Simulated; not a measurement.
# Ga9P9 at 3 levels of theory: results, times and hardware

The system is a slab of composition Ga9P9. A run at the HSE06 level (18 atoms, 6×4×1 k mesh) needed 10 min, on 4 threads of an Arm Neoverse V2.

Cell: 18 atoms, edges of 3.894, 5.507 and 29.575 Å, angles of 90°. Single points with fields on a grid, run with an electronic-structure code. Settings: plane waves to 420 eV with PAW (an earlier set); no spin polarisation. Each one ran with 4 threads of an Arm Neoverse V2.

| Method | k mesh | Gap (eV) | Largest force (eV/Å) | Wall time | Notes |
| --- | --- | --- | --- | --- | --- |
| PBE | 12×8×1 | 1.15 | 0.012 | 2.1 min | also forces |
| HSE06 | 6×4×1 | 1.78 | – | 10 min |  |

No ratio is drawn from the two times, since the runs differ in settings.

Another structure of this composition, at the start: 18 atoms, edges of 3.844, 5.437 and 29.377 Å, angles of 90°. Relaxation of the atoms, run with an electronic-structure code. Further output: fields on a grid. Settings: plane waves to 500 eV with PAW (an earlier set); an 8×6×1 k mesh; no spin polarisation. r²SCAN+rVV10 took 8.1 min on 4 threads of an Arm Neoverse V1. Result: gap 1.29 eV.

The HSE06 run was launched with `dft run input.yaml --threads 4 --pin off --max-ram 12288MiB --backend cpu --events-out ev --progress --plain --runs-dir out`.

Times are wall-clock times, each measured once on a shared host, where other jobs can slow it. The program was a development build of December 2026, and later builds may differ in speed. Gaps lie between the cell's highest filled and lowest empty level on the k mesh. Results belong to these settings; their convergence is not shown here.
